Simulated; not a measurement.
# How long does CCSD(T) take for SiNH2OCl2?

SiNH2OCl2 (SMILES [NH][Si](O)(Cl)Cl) has 7 atoms, and is taken here as neutral and with spin multiplicity 2. A run at the CCSD(T)/def2-TZVPP level (216 basis functions) needed 9.9 min, on 4 threads of an Arm Neoverse N1.

Neighbour distances include: Si–Cl 2.03 to 2.04 Å, Si–O 1.62 Å, Si–N 1.73 Å, O–H 0.96 Å. Single points, computed with an electronic-structure code. Settings: unrestricted. Each one ran with 4 threads of an Arm Neoverse N1.

| Method | Basis | Energy (hartree) | Correlation energy (hartree) | Dipole (D) | Wall time | Notes |
| --- | --- | --- | --- | --- | --- | --- |
| LDA | def2-TZVPP (216 functions) | −1336.17343 | – | – | 3.5 s |  |
| revPBE-D4 | def2-TZVPP (216 functions) | −1341.03392 | – | – | 7.0 s |  |
| B97M-V | def2-TZVPP (216 functions) | −1340.94879 | – | – | 25 s |  |
| r²SCAN-D4 | def2-TZVPP (216 functions) | −1341.14711 | – | 1.18 | 17 s | also forces |
| HSE06-D4 | def2-TZVPP (216 functions) | −1340.70322 | – | – | 16 s |  |
| PBE0-D4 | def2-TZVPP (216 functions) | −1340.73125 | – | – | 11 s |  |
| r²SCANh-D4 | def2-TZVPP (216 functions) | −1341.13551 | – | – | 20 s |  |
| B2PLYP | def2-TZVPP (216 functions) | −1340.82344 | – | – | 15 s | 17 frozen orbitals |
| MP2 | def2-QZVPP (384 functions) | −1339.67523 | −0.97683 | – | 58 s | 17 frozen orbitals |
| RPA@PBE | def2-TZVPP (216 functions) | −1340.03838 | −1.45091 | – | 18 s | 17 frozen orbitals |
| CCSD(T) | def2-TZVPP (216 functions) | −1339.63665 | −0.97932 | – | 9.9 min | 17 frozen orbitals |

No ratio to LDA/def2-TZVPP is drawn for the higher levels, because of different settings or searches for a lower state.

The CCSD(T)/def2-TZVPP run was launched with `dft run in.yaml --threads 4 --pin off --events-out ev --progress --plain --max-ram 10444MiB`.

Times are wall-clock times, each measured once on a host shared with other jobs, which makes it rough. The times of the program are those of a development build of December 2026. Unless noted, its times include a search for a lower state from other starts. The results hold for the settings shown, and need not be converged.
